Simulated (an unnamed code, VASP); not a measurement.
What r²SCAN cost for ThGeSi

The system is a crystal of composition ThGeSi. A relaxation at fixed volume at the r²SCAN-D4 level (6 atoms, 8×8×8 k mesh) took 77 s in the unnamed code, on 8 threads of an Arm Neoverse V2.

Starting cell: 6 atoms, space group I4_1md, edges of 8.225 Å, angles of 150.9°, 150.9° and 41.6°, 21.85 Å³ per atom. Relaxation at fixed volume, computed with the unnamed code. Settings: plane waves to 500 eV with PAW; an 8×8×8 k mesh; no spin polarisation. r²SCAN-D4 took 77 s on 8 threads of an Arm Neoverse V2. Result: no gap.

Another cell: 6 atoms, space group I4_1md, edges of 8.411 Å, angles of 151.4°, 151.4° and 40.9°, 22.66 Å³ per atom. Single point with forces and stress, run with VASP 6.6.1. Settings: plane waves to 500 eV with PAW (Ge_d, Si, Th); an 8×8×8 k mesh; no spin polarisation; RPBE. Result: no gap, pressure −1.6 GPa, largest force 0.006 eV/Å.

The r²SCAN-D4 run was launched with:
    dft run input.yaml --threads 8 --pin off --max-ram 12288MiB --backend cpu --events-out ev --progress --plain --runs-dir out

Times are wall-clock times, each measured once on a shared host, where other jobs can slow it. The unnamed code was a development build of December 2026, and later builds may differ in speed. The results hold for the settings shown, and need not be converged.
